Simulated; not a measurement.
# Timings for Ga3Al13N16: PBEsol and HSE06

The system is a periodic cell of composition Ga3Al13N16. A run at the HSE06 level (128 atoms, 1×1×1 k mesh) finished in 28 s, on one NVIDIA GB200 GPU and 8 threads of an Arm Neoverse V2. Every run below took under a minute.

Cell: 128 atoms, space group P1, edges of 12.445 Å, angles of 60°, 10.65 Å³ per atom. Single point with forces, populations and analysis of states, run with an electronic-structure code. Settings: plane waves to 420 eV with PAW; a 1×1×1 k mesh; no spin polarisation. HSE06 took 28 s on one NVIDIA GB200 GPU and 8 threads of an Arm Neoverse V2. Result: gap 4.47 eV, largest force 0.093 eV/Å.

Starting cell: 128 atoms, space group P1, edges of 12.447 Å, angles of 60°, 10.65 Å³ per atom. Relaxation of the atoms and part of the cell, computed with an electronic-structure code. Further output: populations. Settings: plane waves to 420 eV with PAW; a 1×1×1 shifted k mesh; no spin polarisation. PBEsol took 6.0 s on one NVIDIA GB200 GPU and 8 threads of an Arm Neoverse V2. Result: relaxed volume 10.65 Å³/atom, gap 4.01 eV.

The HSE06 run was launched with `dft run in.yaml --threads 8 --pin off --max-ram 118750MiB --runs-dir r --events-out ev --progress --plain --backend cuda --devices 0, --max-vram 170GiB`.

Each time is the wall time of a single run on a host shared with other jobs, which makes it rough. Other jobs may have used the GPU too. The program was a development build of December 2026, and later builds may differ in speed. Gaps are read on the k mesh, which can miss the band edges. Results belong to these settings; their convergence is not shown here.
